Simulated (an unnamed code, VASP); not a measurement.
# What HSE06 cost for Ga8SbAs7

The system is an interface cell of composition Ga8SbAs7. A run at the HSE06 level (16 atoms, 4×3×1 k mesh) took 35 min in VASP, on one NVIDIA H100 GPU and 4 MPI ranks on an AMD EPYC 7R13 (Zen 3).

Cell: 16 atoms, edges of 4.002, 5.660 and 16.264 Å, angles of 90°. Single point with forces and stress, computed with VASP 6.6.1. Settings: plane waves to 400 eV with PAW (As, Ga_d, Sb); a 4×3×1 k mesh; no spin polarisation. HSE06 (PRECFOCK = Fast) took 35 min on one NVIDIA H100 GPU and 4 MPI ranks on an AMD EPYC 7R13 (Zen 3). Result: gap 0.96 eV, largest force 0.113 eV/Å.

The time of HSE06 includes a first step with PBE, which took 72 s. A busy host probably lengthened the run of HSE06.

Another structure of this composition, at the start: 16 atoms, edges of 4.002, 5.660 and 16.289 Å, angles of 90°. Relaxation of the atoms and part of the cell, computed with the unnamed code. Further output: populations and fields on a grid. Settings: plane waves to 420 eV with PAW; a 6×4×2 k mesh; no spin polarisation; PBEsol. Result: gap 0.03 eV.

Each step of the HSE06 run was launched with `mpirun -np 4 vasp_std > vasp.out`.

Each time is the wall time of a single run on a shared host, where other jobs can slow it. Other jobs may have used the GPU too. The unnamed code was a development build of December 2026. Gaps lie between the cell's highest filled and lowest empty level on the k mesh. Results belong to these settings; their convergence is not shown here.
